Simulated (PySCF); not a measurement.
# What BP86 and MP2 cost for CH4BBrS

CH4BBrS (SMILES CSBBr) has 8 atoms, and is taken here as neutral and with spin multiplicity 1. A run at the MP2/6-311G** level (130 basis functions) took 47 s in PySCF, on 1 thread of an Intel Xeon at 2.7 GHz. Every run below took under five minutes.

Neighbour distances include: B–Br 1.87 Å, C–S 1.83 Å, B–S 1.76 Å, C–H 1.08 Å. Single points with forces, run with PySCF 2.14.0. Hardware for each run: 1 thread of an Intel Xeon at 2.7 GHz.

| Method | Basis | Energy (hartree) | Correlation energy (hartree) | HOMO–LUMO gap (eV) | Dipole (D) | Wall time | Notes |
| --- | --- | --- | --- | --- | --- | --- | --- |
| BP86 | 6-311G** (130 functions) | −3038.06742 | – | 4.38 | 2.43 | 72 s |  |
| HF | def2-SVP (98 functions) | −3034.39641 | – | 12.63 | 2.61 | 10 s |  |
| B3LYP | 6-31G* (92 functions) | −3037.49678 | – | 6.07 | 2.57 | 45 s | Cartesian functions |
| PBE0 | def2-SVP (98 functions) | −3036.76034 | – | 6.45 | 2.37 | 33 s |  |
| MP2 | 6-311G** (130 functions) | −3035.51242 | −0.65329 | – | – | 47 s | 16 frozen orbitals |

With matching settings and hardware, MP2/6-311G** took about 0.66 times as long as BP86/6-311G**. A ratio under one can come from fewer iterations or a quieter host. No ratio to BP86/6-311G** is drawn for B3LYP/6-31G* or PBE0/def2-SVP, since the runs differ in settings.

The MP2/6-311G** run was launched with `OMP_NUM_THREADS=1 python input.py`.

Times are wall-clock times, each measured once on a shared host, where other jobs can slow it. Results belong to these settings; their convergence is not shown here.
